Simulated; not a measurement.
# C5H4FNO2 at 2 levels of theory: results, times and hardware

C5H4FNO2 (SMILES Nc1occc(=O)c1F) has 13 atoms, and is taken here as neutral and with spin multiplicity 1. A run at the r²SCAN-D4/def2-SVP level (146 basis functions) took 1.8 s, on 4 threads of an Arm Neoverse V2.

Neighbour distances include: C–F 1.36 Å, C–O 1.22 to 1.35 Å, C–N 1.36 Å, C–C 1.34 to 1.47 Å. Single points, run with an electronic-structure code. Hardware for each run: 4 threads of an Arm Neoverse V2.
- r²SCAN-D4 (def2-SVP, 146 functions; no search from other starts): 1.8 s; energy −497.32830 hartree
- HF (STO-3G, 49 functions): 0.20 s; energy −488.73605 hartree

No ratio is drawn from the two times, since the runs differ in settings.

The r²SCAN-D4/def2-SVP run was launched with `dft run input.yaml --threads 4 --pin off --max-ram 7830MiB --events-out events.jsonl --progress --plain --runs-dir runs`.

Each time is the wall time of a single run on a host shared with other jobs, which makes it rough. The times of the program are those of a development build of December 2026. Unless noted, its times include a search for a lower state from other starts. The results hold for the settings shown, and need not be converged.
